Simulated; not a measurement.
# The cost of calculations on Mo2Si2

Mo2Si2 has 4 atoms, and is taken here with a charge of −1 and with spin multiplicity 2. A run at the PBE0-D4/def2-TZVPD level (166 basis functions) took 31 s, on 2 threads of an Arm Neoverse V1, building on an earlier run. Every run below took under five minutes.

Neighbour distances: Mo–Mo 2.10 Å, Mo–Si 2.42 Å, Si–Si 2.52 Å. Single points, run with an electronic-structure code. Settings: def2-TZVPD (166 functions); unrestricted; no search from other starts; core potential; started from an earlier run. Each one ran with 2 threads of an Arm Neoverse V1.
- PBE-D4: 10 s; energy −715.21173 hartree
- r²SCAN-D4: 59 s; energy −715.42434 hartree
- PBE0-D4: 31 s; energy −715.13305 hartree

No ratio to PBE-D4 is drawn for r²SCAN-D4 or PBE0-D4, because of a start from an earlier run. The highest filled level lies above zero in at least one run, where the extra charge is then held only by the finite basis.

The PBE0-D4 run was launched with `dft run in.yaml --threads 2 --pin off --events-out ev --progress --plain --max-ram 4352MiB`.

Each time is the wall time of a single run on a shared host, where other jobs can slow it. The times of the program are those of a development build of December 2026. Results belong to these settings; their convergence is not shown here.
